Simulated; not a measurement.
# C5H5BrS2 at 3 levels of theory: results, times and hardware

C5H5BrS2 (SMILES Cc1sc(Br)cc1S) has 13 atoms, and is taken here as neutral and with spin multiplicity 1. A run at the CCSD(T)/def2-SVP level (163 basis functions) finished in 69 s, on 4 threads of an Arm Neoverse V1.

Neighbour distances include: C–Br 1.86 Å, C–S 1.73 to 1.77 Å, C–C 1.36 to 1.49 Å, S–H 1.35 Å. Single points, run with an electronic-structure code. Hardware for each run: 4 threads of an Arm Neoverse V1.

| Method | Basis | Energy (hartree) | Correlation energy (hartree) | Wall time | Notes |
| --- | --- | --- | --- | --- | --- |
| MP2 | def2-TZVPP (357 functions) | −3561.23048 | −1.43548 | 17 s | 24 frozen orbitals |
| CCSD(T) | def2-SVP (163 functions) | −3560.24597 | −1.25772 | 69 s | 24 frozen orbitals |

No ratio is drawn from the two times, since the runs differ in settings.

Another geometry was used too. Neighbour distances include: C–Br 1.88 Å, C–S 1.73 to 1.77 Å, C–C 1.36 to 1.49 Å, S–H 1.33 Å. Single point, computed with an electronic-structure code. Settings: def2-SVP (163 functions); no search from other starts. r²SCAN-D4 took 3.3 s on 4 threads of an Arm Neoverse V1. Result: energy −3563.19629 hartree.

The CCSD(T)/def2-SVP run was launched with `dft run input.yaml --threads 4 --pin off --max-ram 7830MiB --events-out events.jsonl --progress --plain --runs-dir runs`.

Times are wall-clock times, each measured once on a host shared with other jobs, which makes it rough. The times of the program are those of a development build of December 2026. Unless noted, its times include a search for a lower state from other starts. Results belong to these settings; their convergence is not shown here.
